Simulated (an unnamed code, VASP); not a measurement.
# BAs at 6 levels of theory: results, times and hardware

The system is a slab of composition BAs. A run at the HSE06 level (2 atoms, 6×6×1 k mesh) needed 56 s in the unnamed code, on one NVIDIA H100 GPU and 2 threads of an AMD EPYC 7R13 (Zen 3).

Cell: 2 atoms, edges of 3.366, 3.366 and 24.600 Å, angles of 90°, 90° and 120°. Single points with forces and stress, computed with the unnamed code. Settings: no spin polarisation.

| Method | Basis | k mesh | Gap (eV) | Wall time | Hardware | Notes |
| --- | --- | --- | --- | --- | --- | --- |
| PBE | PAW, 420 eV | 12×12×1 | 0.75 | 4.0 s | 2 threads, AMD EPYC 7R13 (Zen 3) | also bands on a path |
| r²SCAN | PAW, 500 eV | 6×6×1 | 0.97 | 2.6 s | 4 threads, Arm Neoverse V1 |  |
| HF | PAW, 420 eV | 6×6×1 | 5.95 | 14 s | 1 × NVIDIA H100 + 2 threads, AMD EPYC 7R13 (Zen 3) | also bands on a path and fields on a grid |
| HSE06 | PAW, 420 eV | 6×6×1 | 1.15 | 56 s | 1 × NVIDIA H100 + 2 threads, AMD EPYC 7R13 (Zen 3) | also bands on a path |
| PBE0 | PAW, 420 eV | 6×6×1 | 1.74 | 19 s | 1 × NVIDIA H100 + 2 threads, AMD EPYC 7R13 (Zen 3) | also bands on a path |

No ratio to PBE is drawn for r²SCAN, HSE06 or PBE0, since the runs differ in hardware and settings.

The cell is the same as above. Single points with forces and stress, computed with VASP 6.6.1. Settings: a 6×6×1 k mesh; no spin polarisation.

| Method | Basis | Gap (eV) | Hardware | Notes |
| --- | --- | --- | --- | --- |
| PBE | PAW (As, B), 420 eV | 0.72 | 1 MPI rank, AMD EPYC (Zen 5) |  |
| r²SCAN | PAW (As, B), 460 eV | 0.97 | 1 MPI rank, Intel Xeon Platinum 8481C (Sapphire Rapids) | also fields on a grid |
| HF | PAW (As, B), 420 eV | 6.16 | 1 MPI rank, AMD EPYC (Zen 5) |  |
| PBE0 | PAW (As, B), 420 eV | 1.79 | 1 MPI rank, AMD EPYC (Zen 5) |  |

From PBE to PBE0 the gap goes from 0.72 to 1.79 eV.

The starting cell is the same as above. Relaxation of the atoms and part of the cell, computed with the unnamed code. Settings: plane waves to 420 eV with PAW; a 6×6×1 k mesh; no spin polarisation. HSE06 took 85 s on one NVIDIA H100 GPU and 2 threads of an AMD EPYC 7R13 (Zen 3). Result: gap 1.15 eV.

Another structure of this composition, at the start: 2 atoms, edges of 3.383, 3.383 and 24.600 Å, angles of 90°, 90° and 120°. Relaxations of the atoms and part of the cell, run with the unnamed code. Settings: a 12×12×1 k mesh; no spin polarisation. Each one ran with one NVIDIA H100 GPU and 2 threads of an AMD EPYC 7R13 (Zen 3).

| Method | Basis | Gap (eV) | Wall time |
| --- | --- | --- | --- |
| PBEsol | PAW, 420 eV | 0.75 | 3.7 s |
| r²SCAN | PAW, 500 eV | 0.98 | 15 s |

No cost ratio is given, since the runs differ in settings.

Each step of the PBE0 (VASP) run was launched with `mpirun -np 1 vasp_std > vasp.out`.

Each time is the wall time of a single run on a shared host, where other jobs can slow it. Other jobs may have used the GPU too. The times of the unnamed code are those of a development build of December 2026. Gaps lie between the cell's highest filled and lowest empty level on the k mesh. Results belong to these settings; their convergence is not shown here.
